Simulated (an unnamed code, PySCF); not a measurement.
# What PBE and MP2 cost for CuH2

CuH2 (SMILES [CuH2-]) has 3 atoms, and is taken here with a charge of −1 and with spin multiplicity 3, which need not be its ground state. A run at the MP2/STO-6G level (20 basis functions) finished in 1.1 s in PySCF, on 1 thread of an Arm Neoverse V2.

Neighbour distances: Cu–H 1.55 Å. Single points, computed with PySCF 2.14.0. Settings: STO-6G (20 functions); unrestricted. Hardware for each run: 1 thread of an Arm Neoverse V2.

| Method | Energy (hartree) | Correlation energy (hartree) | Wall time | Notes |
| --- | --- | --- | --- | --- |
| PBE | −1632.57219 | – | 34 s |  |
| r²SCAN | −1632.95337 | – | 72 s |  |
| B3LYP | −1632.92026 | – | 29 s |  |
| M06-2X | −1632.62573 | – | 59 s |  |
| PBE0 | −1632.69934 | – | 14 s |  |
| B2PLYP | −1632.56886 | – | 35 s | 5 frozen orbitals |
| MP2 | −1631.63503 | −0.03822 | 1.1 s | 5 frozen orbitals |

At the same numerical settings on the same kind of machine, r²SCAN took about 2.1 times as long as PBE, PBE0 about 0.42 times and B2PLYP about as long. A ratio under one can come from fewer iterations or a quieter host. No ratio to PBE is drawn for MP2, because of a very short run. The highest filled level lies above zero in at least one run, where the extra charge is then held only by the finite basis. ⟨S²⟩ of the unrestricted determinant reaches 3.06, against 2.00 for a pure spin state.

The geometry is the same as above. Single points, run with the unnamed code. Settings: STO-3G (20 functions); unrestricted. Each run used 1 thread of an Arm Neoverse V1.

| Method | Energy (hartree) | Correlation energy (hartree) | Notes |
| --- | --- | --- | --- |
| HF | −1621.50515 | – |  |
| B3LYP | −1622.76264 | – |  |
| MP2 | −1621.54252 | −0.03737 | 5 frozen orbitals |

No ratio to HF is drawn for B3LYP or MP2, because of searches for a lower state. ⟨S²⟩ of the unrestricted determinant reaches 3.08, against 2.00 for a pure spin state.

The MP2/STO-6G run was launched with `OMP_NUM_THREADS=1 python run.py`.

Times are wall-clock times, each measured once on a host shared with other jobs, which makes it rough. Results belong to these settings; their convergence is not shown here.
